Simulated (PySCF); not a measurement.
# What KT3 and PBE0 cost for C7H10N

C7H10N (SMILES Cc1cccc([NH3+])c1) has 18 atoms, and is taken here with a charge of +1 and with spin multiplicity 1. An NMR calculation at the PBE0/6-31G-J level (136 basis functions) finished in 16 s in PySCF, on 1 thread of an Arm Neoverse V2. Every run below took under a minute.

Neighbour distances: C–N 1.49 Å, C–C 1.38 to 1.49 Å, N–H 1.03 Å, C–H 1.08 to 1.09 Å. NMR calculations, computed with PySCF 2.14.0 (with in-house routines). Settings: density fitting. Each run used 1 thread of an Arm Neoverse V2.
- KT3 (pcSseg-1, 186 functions; also field gradients and a triplet excitation): 37 s; mean C shielding 74.7 ppm, mean H shielding 25.94 ppm, HOMO–LUMO gap 4.68 eV
- PBE0 (6-31G-J, 136 functions): 16 s; mean C shielding 74.0 ppm, mean H shielding 27.24 ppm, HOMO–LUMO gap 6.75 eV

No ratio is drawn from the two times, since the runs differ in settings.

Times are wall-clock times, each measured once on a host shared with other jobs, which makes it rough. The results hold for the settings shown, and need not be converged.
